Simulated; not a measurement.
# Ga25SnAs27: results and run times by method

The system is a supercell of composition Ga25SnAs27 with a charge of −2 per cell. A run at the HSE06 level (53 atoms, 1×1×1 shifted k mesh) finished in 49 s, on one NVIDIA H100 GPU and 2 threads of an AMD EPYC 7R13 (Zen 3). Every run below took under a minute.

Cell: 53 atoms, edges of 12.017 Å, angles of 60°, 23.15 Å³ per atom. Single points with forces, run with an electronic-structure code. Settings: no spin polarisation. Hardware for each run: one NVIDIA H100 GPU and 2 threads of an AMD EPYC 7R13 (Zen 3).

| Method | Basis | k mesh | Gap (eV) | Largest force (eV/Å) | Wall time |
| --- | --- | --- | --- | --- | --- |
| PBE | PAW (an earlier set), 420 eV | 2×2×2 shifted | 0.85 | 0.393 | 13 s |
| r²SCAN | PAW (an earlier set), 500 eV | 1×1×1 shifted | 1.16 | 0.481 | 8.3 s |
| HSE06 | PAW (an earlier set), 420 eV | 1×1×1 shifted | – | 0.364 | 49 s |

No ratio to PBE is drawn for r²SCAN or HSE06, since the runs differ in settings. At one k point in this cell, the results of HSE06 may be off.

Each time is the wall time of a single run on a shared host, where other jobs can slow it. Other jobs may have used the GPU too. The program was a development build of December 2026, and later builds may differ in speed. Gaps lie between the cell's highest filled and lowest empty level on the k mesh. Results belong to these settings; their convergence is not shown here.
